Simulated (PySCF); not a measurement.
# The cost of calculations on C7H6F2O

C7H6F2O (SMILES COc1ccc(F)cc1F) has 16 atoms, and is taken here as neutral and with spin multiplicity 1. A TDDFT calculation at the PBE0/def2-SVPD level (257 basis functions) needed 67 s in PySCF, on 1 thread of an Arm Neoverse V2.

Neighbour distances: C–F 1.34 to 1.35 Å, C–O 1.35 to 1.41 Å, C–C 1.38 to 1.40 Å, C–H 1.08 to 1.09 Å. TDDFT calculations with polarisability, computed with PySCF 2.14.0 (with in-house routines). Settings: density fitting. Each one ran with 1 thread of an Arm Neoverse V2.
- OLYP (pcseg-1, 170 functions; 6 singlets and 5 triplets; Tamm–Dancoff): 32 s; lowest singlet excitation 4.81 eV, HOMO–LUMO gap 4.13 eV
- PBE0 (def2-SVPD, 257 functions; 6 singlets and 2 triplets; also fields on a grid): 67 s; lowest singlet excitation 5.04 eV, HOMO–LUMO gap 6.02 eV

No ratio is drawn from the two times, since the runs differ in settings.

Each time is the wall time of a single run on a shared host, where other jobs can slow it. Results belong to these settings; their convergence is not shown here.
